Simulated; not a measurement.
C2H9AlAs: results and run times by method

C2H9AlAs (SMILES C[CH2][AlH][AsH3+]) has 13 atoms, and is taken here with a charge of +1 and with spin multiplicity 1. A run at the r²SCAN-D4/def2-SVP level (123 basis functions) took 1.3 s, on 2 threads of an Intel Xeon Gold 6455B (Sapphire Rapids).

Neighbour distances include: Al–As 2.56 Å, Al–C 1.97 Å, C–C 1.55 Å, As–H 1.49 Å. Single points, computed with an electronic-structure code. Hardware for each run: 2 threads of an Intel Xeon Gold 6455B (Sapphire Rapids).

Method     Basis                     Energy (hartree)  Wall time  Notes
r²SCAN-D4  def2-SVP (123 functions)  −2559.15154       1.3 s      no search from other starts
HF         STO-3G (46 functions)     −2528.22647       0.20 s

No ratio is drawn from the two times, since the runs differ in settings.

The r²SCAN-D4/def2-SVP run was launched with:
    dft run input.yaml --threads 2 --pin off --max-ram 4350MiB --events-out events.jsonl --progress --plain --runs-dir runs

Times are wall-clock times, each measured once on a host shared with other jobs, which makes it rough. The program was a development build of December 2026, and later builds may differ in speed. Unless noted, its times include a search for a lower state from other starts. Results belong to these settings; their convergence is not shown here.
